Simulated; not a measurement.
# The cost of calculations on CH5LiSi

CH5LiSi (SMILES [Li][CH2][SiH3]) has 8 atoms, and is taken here as neutral and with spin multiplicity 1. A run at the CCSD(T)/def2-TZVPP level (162 basis functions) needed 45 s, on 2 threads of an AMD EPYC 7571. Every run below took under a minute.

Neighbour distances: Si–C 1.83 Å, Li–C 1.96 Å, Si–H 1.50 Å, C–H 1.10 Å. Single points, computed with an electronic-structure code. Settings: def2-TZVPP (162 functions). Hardware for each run: 2 threads of an AMD EPYC 7571.
- PBE-D4: 4.6 s; energy −337.89030 hartree
- r²SCAN-D4: 8.0 s; energy −338.06725 hartree
- B3LYP-D4: 6.0 s; energy −338.17068 hartree
- PBE0-D4: 6.0 s; energy −337.93353 hartree, HOMO–LUMO gap 4.32 eV
- ωB97M-V: 20 s; energy −338.06258 hartree
- CCSD(T) (6 frozen orbitals): 45 s; energy −337.57090 hartree, correlation energy −0.41218 hartree

At the same numerical settings on the same kind of machine, r²SCAN-D4 took about 1.8 times as long as PBE-D4, ωB97M-V about 4.3 times and CCSD(T) about 9.8 times.

The CCSD(T) run was launched with `dft run in.yaml --threads 2 --pin off --events-out ev --progress --plain --max-ram 4352MiB`.

Each time is the wall time of a single run on a shared host, where other jobs can slow it. The program was a development build of December 2026, and later builds may differ in speed. Unless noted, its times include a search for a lower state from other starts. The results hold for the settings shown, and need not be converged.
